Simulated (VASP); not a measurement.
# The cost of calculations on TiNiS2

The system is a crystal of composition TiNiS2. A run at the r²SCAN level (4 atoms, 10×10×6 k mesh) needed 13 min in VASP, with 1 MPI rank on an Intel Xeon.

Cell: 4 atoms, space group P4mm, edges of 3.309, 3.309 and 6.160 Å, angles of 90°, 16.86 Å³ per atom. Single points with forces and stress, run with VASP 6.6.1. Settings: a 10×10×6 k mesh; no spin polarisation. Hardware for each run: 1 MPI rank on an Intel Xeon.
- PBE (plane waves to 600 eV with PAW (Ni, S, Ti_sv)): 2.1 min; no gap, pressure 0.0 GPa, largest force 0.016 eV/Å
- r²SCAN (plane waves to 660 eV with PAW (Ni, S, Ti_sv); also fields on a grid): 13 min; no gap, pressure −1.5 GPa, largest force 0.231 eV/Å

No ratio is drawn from the two times, since the runs differ in settings. The time of r²SCAN includes a first step with PBE, which took 4.3 min.

Each step of the r²SCAN run was launched with `mpirun -np 1 vasp_std > vasp.out`.

Each time is the wall time of a single run on a host shared with other jobs, which makes it rough. The results hold for the settings shown, and need not be converged.
